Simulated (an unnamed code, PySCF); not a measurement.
C4H6BrCl at 3 levels of theory: results, times and hardware

C4H6BrCl (SMILES CC(Br)=CCCl) has 12 atoms, and is taken here as neutral and with spin multiplicity 1. A TDDFT calculation at the PBE0/def2-SVPD level (196 basis functions) finished in 46 s in PySCF, on 1 thread of an Arm Neoverse N1.

Neighbour distances: C–Br 1.92 Å, C–Cl 1.81 Å, C–C 1.33 to 1.49 Å, C–H 1.08 to 1.09 Å. TDDFT calculations with polarisability, computed with PySCF 2.14.0 (with in-house routines). Settings: density fitting.

Method  Basis                      Lowest singlet excitation (eV)  HOMO–LUMO gap (eV)  Wall time  Hardware                                              Notes
BLYP    def2-TZVP (245 functions)  5.05                            4.36                23 s       1 thread, Intel Xeon Platinum 8581C (Emerald Rapids)  1 singlet and 2 triplets; continuum solvent, dichloromethane
PBE0    def2-SVPD (196 functions)  5.53                            6.34                46 s       1 thread, Arm Neoverse N1                             6 singlets and 2 triplets

No cost ratio is given, since the runs differ in hardware and settings.

Neighbour distances: C–Br 1.92 Å, C–Cl 1.81 Å, C–C 1.33 to 1.49 Å, C–H 1.08 to 1.09 Å. Single point, computed with the unnamed code. Settings: def2-SVP (136 functions); no search from other starts. r²SCAN-D4 result: energy −3189.67035 hartree.

The r²SCAN-D4/def2-SVP run was launched with:
    dft run input.yaml --threads 4 --pin off --max-ram 7830MiB --events-out events.jsonl --progress --plain --runs-dir runs

Times are wall-clock times, each measured once on a shared host, where other jobs can slow it. The results hold for the settings shown, and need not be converged.
